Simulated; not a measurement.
The cost of calculations on C5H3FO2

C5H3FO2 (SMILES O=CC1=CC(=O)C1F) has 11 atoms, and is taken here as neutral and with spin multiplicity 1. A run at the CCSD(T)/def2-SVP level (127 basis functions) took 18 s, on 2 threads of an AMD EPYC 9R45 (Zen 5). Every run below took under a minute.

Neighbour distances: C–F 1.36 Å, C–O 1.19 to 1.20 Å, C–C 1.36 to 1.56 Å, C–H 1.09 to 1.12 Å. Single points, run with an electronic-structure code. Hardware for each run: 2 threads of an AMD EPYC 9R45 (Zen 5).

Method   Basis                       Energy (hartree)  Correlation energy (hartree)  Wall time  Notes
MP2      def2-TZVPP (290 functions)  −441.81492        −1.46412                      6.6 s      8 frozen orbitals
CCSD(T)  def2-SVP (127 functions)    −441.07386        −1.24770                      18 s       8 frozen orbitals

No ratio is drawn from the two times, since the runs differ in settings.

Another geometry was used too. Neighbour distances: C–F 1.36 Å, C–O 1.19 to 1.20 Å, C–C 1.35 to 1.56 Å, C–H 1.07 to 1.11 Å. Single point, computed with an electronic-structure code. Settings: def2-SVP (127 functions); no search from other starts. r²SCAN-D4 took 1.4 s on 2 threads of an AMD EPYC 9R45 (Zen 5). Result: energy −441.98114 hartree, HOMO–LUMO gap 2.41 eV.

The CCSD(T)/def2-SVP run was launched with:
    dft run input.yaml --threads 2 --pin off --max-ram 5220MiB --events-out events.jsonl --progress --plain --runs-dir runs

Times are wall-clock times, each measured once on a host shared with other jobs, which makes it rough. The program was a development build of December 2026, and later builds may differ in speed. Unless noted, its times include a search for a lower state from other starts. The results hold for the settings shown, and need not be converged.
